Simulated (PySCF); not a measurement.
TiAlH7O4: results and run times by method

TiAlH7O4 has 13 atoms, and is taken here as neutral and with spin multiplicity 1. A run at the CCSD(T)/def2-SVP level (140 basis functions) finished in 2.0 min in PySCF, on 8 threads of an Intel Xeon Platinum 8488C (Sapphire Rapids). Every run below took under five minutes.

Neighbour distances: Ti–O 1.79 to 1.83 Å, Al–O 1.86 Å, Al–H 1.58 to 1.80 Å, O–H 0.96 to 1.18 Å. The geometry comes from a search for a transition state. Single points, run with PySCF 2.14.0. Settings: density fitting. Each run used 8 threads of an Intel Xeon Platinum 8488C (Sapphire Rapids).

Method     Basis                       Energy (hartree)  Correlation energy (hartree)  HOMO–LUMO gap (eV)  Dipole (D)  Wall time  Notes
PBE-D4     def2-TZVPP (328 functions)  −1396.70513       –                             3.94                2.60        17 s
SVWN5      def2-TZVPP (328 functions)  −1392.13572       –                             3.76                2.53        11 s
r²SCAN-D4  def2-TZVPP (328 functions)  −1397.17581       –                             4.34                2.64        33 s
B3LYP-D4   def2-TZVPP (328 functions)  −1397.42727       –                             5.73                2.60        17 s
PBE0-D4    def2-TZVPP (328 functions)  −1396.72001       –                             6.21                2.62        17 s
ωB97M-V    def2-TZVPP (328 functions)  −1397.17219       –                             10.59               2.75        56 s
PBE-QIDH   def2-TZVPP (328 functions)  −1396.46859       –                             –                   –           17 s       14 frozen orbitals
MP2        def2-TZVPP (328 functions)  −1395.69863       −1.52337                      –                   –           5.4 s      14 frozen orbitals
CCSD(T)    def2-SVP (140 functions)    −1394.82242       −1.24134                      –                   –           2.0 min    14 frozen orbitals

At the same numerical settings on the same kind of machine, r²SCAN-D4/def2-TZVPP took about 1.9 times as long as PBE-D4/def2-TZVPP, ωB97M-V/def2-TZVPP about 3.2 times and PBE-QIDH/def2-TZVPP about as long. No ratio to PBE-D4/def2-TZVPP is drawn for MP2/def2-TZVPP or CCSD(T)/def2-SVP, because of different settings or possibly different loads on the hosts.

The CCSD(T)/def2-SVP run was launched with:
    python input.py

Times are wall-clock times, each measured once on a shared host, where other jobs can slow it. Results belong to these settings; their convergence is not shown here.
